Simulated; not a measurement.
# The cost of calculations on CH5AlBFGe

CH5AlBFGe has 10 atoms, and is taken here as neutral and with spin multiplicity 1. A run at the CCSD(T)/def2-TZVPP level (253 basis functions) finished in 4.1 min, on 4 threads of an Arm Neoverse V2. Every run below took under five minutes.

Neighbour distances include: Al–Ge 2.67 Å, Ge–F 1.77 Å, Ge–C 2.08 Å, B–Ge 2.28 Å. Single points, run with an electronic-structure code. Each one ran with 4 threads of an Arm Neoverse V2.

| Method | Basis | Energy (hartree) | Correlation energy (hartree) | HOMO–LUMO gap (eV) | Dipole (D) | Wall time | Notes |
| --- | --- | --- | --- | --- | --- | --- | --- |
| BLYP-D4 | def2-TZVPP (253 functions) | −2485.34132 | – | 2.57 | – | 3.1 s |  |
| revPBE-D4 | def2-TZVPP (253 functions) | −2485.06461 | – | 2.54 | – | 2.9 s |  |
| B97M-V | def2-TZVPP (253 functions) | −2484.84021 | – | 2.87 | – | 14 s |  |
| r²SCAN-D4 | def2-TZVPP (253 functions) | −2485.18732 | – | 2.85 | 2.34 | 7.5 s | also forces |
| CAM-B3LYP-D4 | def2-TZVPP (253 functions) | −2485.36482 | – | 6.54 | – | 5.5 s |  |
| HSE06-D4 | def2-TZVPP (253 functions) | −2484.73611 | – | 3.51 | – | 4.9 s |  |
| PBE0-D4 | def2-TZVPP (253 functions) | −2484.75044 | – | 4.27 | – | 4.3 s |  |
| B2PLYP | def2-TZVPP (253 functions) | −2484.69634 | – | – | – | 8.5 s | 17 frozen orbitals |
| MP2 | def2-QZVPP (480 functions) | −2483.45264 | −1.16429 | – | – | 33 s | 17 frozen orbitals |
| RPA@PBE | def2-TZVPP (253 functions) | −2483.54834 | −1.39609 | – | – | 7.5 s | 17 frozen orbitals |
| CCSD(T) | def2-TZVPP (253 functions) | −2483.15273 | −0.92090 | – | – | 4.1 min | 17 frozen orbitals |

On like hardware and at like settings, B2PLYP/def2-TZVPP took about 2.7 times as long as BLYP-D4/def2-TZVPP, RPA@PBE/def2-TZVPP about 2.4 times and CCSD(T)/def2-TZVPP about 79 times. No ratio to BLYP-D4/def2-TZVPP is drawn for r²SCAN-D4/def2-TZVPP or MP2/def2-QZVPP, since the runs differ in settings.

The CCSD(T)/def2-TZVPP run was launched with `dft run in.yaml --threads 4 --pin off --events-out ev --progress --plain --max-ram 10444MiB`.

Each time is the wall time of a single run on a shared host, where other jobs can slow it. The program was a development build of December 2026, and later builds may differ in speed. Unless noted, its times include a search for a lower state from other starts. The results hold for the settings shown, and need not be converged.
